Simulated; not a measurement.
# What PBE and r²SCAN cost for LuAu3Al7

The system is a periodic cell of composition LuAu3Al7. A relaxation of cell and atoms at the r²SCAN level (22 atoms, 4×4×4 k mesh) took 29 s, on 6 threads of an AMD EPYC 9R45 (Zen 5).

Starting cell: 22 atoms, space group R-3c, edges of 8.359 Å, angles of 57.1°, 17.52 Å³ per atom. Relaxation of cell and atoms, run with an electronic-structure code. Settings: plane waves to 500 eV with PAW (an earlier set); a 4×4×4 k mesh; no spin polarisation. r²SCAN took 29 s on 6 threads of an AMD EPYC 9R45 (Zen 5). Result: relaxed volume 17.61 Å³/atom, no gap.

Starting cell: 22 atoms, space group R-3c, edges of 8.355 Å, angles of 57.3°, 17.57 Å³ per atom. Relaxation of cell and atoms, run with an electronic-structure code. Settings: plane waves to 420 eV with PAW; a 6×6×6 k mesh; no spin polarisation. PBE took 9.4 min on 1 thread of an Arm Neoverse V2. Result: relaxed volume 18.01 Å³/atom, no gap.

The r²SCAN run was launched with `dft run input.yaml --threads 6 --pin off --max-ram 14336MiB --backend cpu --events-out ev --progress --plain --runs-dir out`.

Each time is the wall time of a single run on a host shared with other jobs, which makes it rough. The program was a development build of December 2026, and later builds may differ in speed. Results belong to these settings; their convergence is not shown here.
